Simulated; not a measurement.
Ga2PH at 14 levels of theory: results, times and hardware

Ga2PH has 4 atoms, and is taken here with a charge of +1 and with spin multiplicity 2. A run at the CCSDT(Q)/cc-pVDZ level (77 basis functions) finished in 2.9 min, on 1 thread of an Intel Xeon 6975P-C (Granite Rapids). Every run below took under five minutes.

Neighbour distances: Ga–Ga 2.73 Å, Ga–P 2.33 Å, P–H 1.43 Å. Single points, computed with an electronic-structure code. Settings: cc-pVDZ (77 functions). Each run used 1 thread of an Intel Xeon 6975P-C (Granite Rapids).

Method         Energy (hartree)  Correlation energy (hartree)  Wall time  Notes
PBE            −4190.58330       –                             16 s       unrestricted
B97M-V         −4190.48577       –                             48 s       unrestricted
r²SCAN         −4191.25797       –                             39 s       unrestricted; also forces
HF             −4187.49242       –                             18 s       unrestricted
B3LYP          −4191.43646       –                             6.5 s      unrestricted
r²SCAN0        −4191.20018       –                             15 s       unrestricted
ωB97M-V        −4191.08681       –                             27 s       unrestricted; also forces
B2PLYP         −4190.35269       –                             23 s       33 frozen orbitals; unrestricted
MP2            −4187.69028       −0.20739                      32 s       33 frozen orbitals; restricted open-shell; also forces
RPA@PBE        −4187.82311       −0.37845                      26 s       33 frozen orbitals; unrestricted
MRCISD+Q(9,9)  −4187.73453       –                             80 s       frozen core; restricted open-shell
BCCD           −4187.72263       −0.23021                      79 s       33 frozen orbitals; unrestricted
BCCD(T)        −4187.73560       −0.24317                      78 s       33 frozen orbitals; unrestricted
CCSDT(Q)       −4187.73833       −0.24590                      2.9 min    33 frozen orbitals; unrestricted

No ratio to PBE is drawn for the higher levels, because of different settings or searches for a lower state.

The CCSDT(Q) run was launched with:
    dft run in.yaml --threads 1 --pin off --events-out ev --progress --plain --max-ram 2393MiB

Times are wall-clock times, each measured once on a host shared with other jobs, which makes it rough. The times of the program are those of a development build of December 2026. Unless noted, its times include a search for a lower state from other starts. The results hold for the settings shown, and need not be converged.
